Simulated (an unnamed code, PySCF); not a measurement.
How long does CCSDTQ take for GeCl?

GeCl has 2 atoms, and is taken here as neutral and with spin multiplicity 2. A run at the CCSDTQ/cc-pVDZ level (45 basis functions) took 26 s in the unnamed code, on one NVIDIA H100 GPU and 2 threads of an AMD EPYC 7R13 (Zen 3).

Neighbour distances: Ge–Cl 2.18 Å. Single points, run with the unnamed code. Settings: unrestricted.

Method    Basis                   Energy (hartree)  Correlation energy (hartree)  Wall time  Hardware                                            Notes
PBE       cc-pVTZ (77 functions)  −2536.76348       –                             1.7 s      1 thread, AMD EPYC 7R13 (Zen 3)
r²SCAN    cc-pVTZ (77 functions)  −2537.22055       –                             4.2 s      1 thread, AMD EPYC 7R13 (Zen 3)
HF        cc-pVTZ (77 functions)  −2534.94635       –                             1.3 s      1 thread, AMD EPYC 7R13 (Zen 3)
B3LYP     cc-pVTZ (77 functions)  −2537.32765       –                             2.7 s      1 thread, AMD EPYC 7R13 (Zen 3)
PBE0      cc-pVTZ (77 functions)  −2536.85078       –                             2.0 s      1 thread, AMD EPYC 7R13 (Zen 3)
ωB97M-V   cc-pVTZ (77 functions)  −2537.13135       –                             7.5 s      1 thread, AMD EPYC 7R13 (Zen 3)
B2PLYP    cc-pVTZ (77 functions)  −2536.72523       –                             2.3 s      1 thread, AMD EPYC 7R13 (Zen 3)                     19 frozen orbitals
RPA@PBE   cc-pVTZ (77 functions)  −2535.36662       −0.45279                      2.3 s      1 thread, AMD EPYC 7R13 (Zen 3)                     19 frozen orbitals
CCSD(T)   cc-pVTZ (77 functions)  −2535.24099       −0.29465                      5.5 s      1 thread, AMD EPYC 7R13 (Zen 3)                     19 frozen orbitals
CCSDT(Q)  cc-pVTZ (77 functions)  −2535.24260       −0.29626                      7.0 s      1 × NVIDIA H100 + 2 threads, AMD EPYC 7R13 (Zen 3)  19 frozen orbitals
CCSDTQ    cc-pVDZ (45 functions)  −2535.07676       −0.21912                      26 s       1 × NVIDIA H100 + 2 threads, AMD EPYC 7R13 (Zen 3)  19 frozen orbitals

No ratio to PBE/cc-pVTZ is drawn for the higher levels, because of different hardware or settings or searches for a lower state. CCSDT(Q)/cc-pVTZ lies 1.61 millihartree below CCSD(T)/cc-pVTZ.

Another geometry was used too. Neighbour distances: Ge–Cl 2.17 Å. Single points, run with PySCF 2.14.0. Settings: def2-TZVPP (90 functions); unrestricted; density fitting.

Method     Energy (hartree)  Correlation energy (hartree)  Dipole (D)  Notes
PBE-D4     −2536.72051       –                             1.45
r²SCAN-D4  −2537.17618       –                             1.49
B3LYP-D4   −2537.28402       –                             1.66
PBE-QIDH   −2536.33616       –                             –           19 frozen orbitals
MP2        −2535.28775       −0.38917                      –           14 frozen orbitals
CCSD(T)    −2535.32502       −0.42645                      –           14 frozen orbitals

MP2 gives 91 % of the correlation energy of CCSD(T).

The CCSDTQ/cc-pVDZ run was launched with:
    dft run in.yaml --threads 2 --pin off --events-out ev --progress --plain --max-ram 24576MiB --backend cuda --devices 0, --max-vram 18GiB

Each time is the wall time of a single run on a shared host, where other jobs can slow it. Other jobs may have used the GPU too. The unnamed code was a development build of December 2026, and later builds may differ in speed. Unless noted, its times include a search for a lower state from other starts. Results belong to these settings; their convergence is not shown here.
